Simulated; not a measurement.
What PBE and CCSD(T) cost for CHBF

CHBF (SMILES [CH]=BF) has 4 atoms, and is taken here as neutral and with spin multiplicity 2. A run at the CCSD(T)/def2-TZVPP level (107 basis functions) finished in 16 s, on 2 threads of an Intel Xeon Platinum 8488C (Sapphire Rapids). Every run below took under five minutes.

Neighbour distances: B–F 1.29 Å, B–C 1.35 Å, C–H 1.07 Å. Single points, computed with an electronic-structure code. Settings: def2-TZVPP (107 functions); unrestricted. Hardware for each run: 2 threads of an Intel Xeon Platinum 8488C (Sapphire Rapids).

Method     Energy (hartree)  Correlation energy (hartree)  Wall time  Notes
PBE-D4     −163.19844        –                             21 s
r²SCAN-D4  −163.30522        –                             38 s
B3LYP-D4   −163.39632        –                             13 s
PBE0-D4    −163.20554        –                             16 s
ωB97M-V    −163.33536        –                             68 s
CCSD(T)    −163.07731        −0.49615                      16 s       3 frozen orbitals

No ratio to PBE-D4 is drawn for the higher levels, because of different settings or searches for a lower state.

The CCSD(T) run was launched with:
    dft run in.yaml --threads 2 --pin off --events-out ev --progress --plain --max-ram 4352MiB

Each time is the wall time of a single run on a shared host, where other jobs can slow it. The times of the program are those of a development build of December 2026. Unless noted, its times include a search for a lower state from other starts. The results hold for the settings shown, and need not be converged.
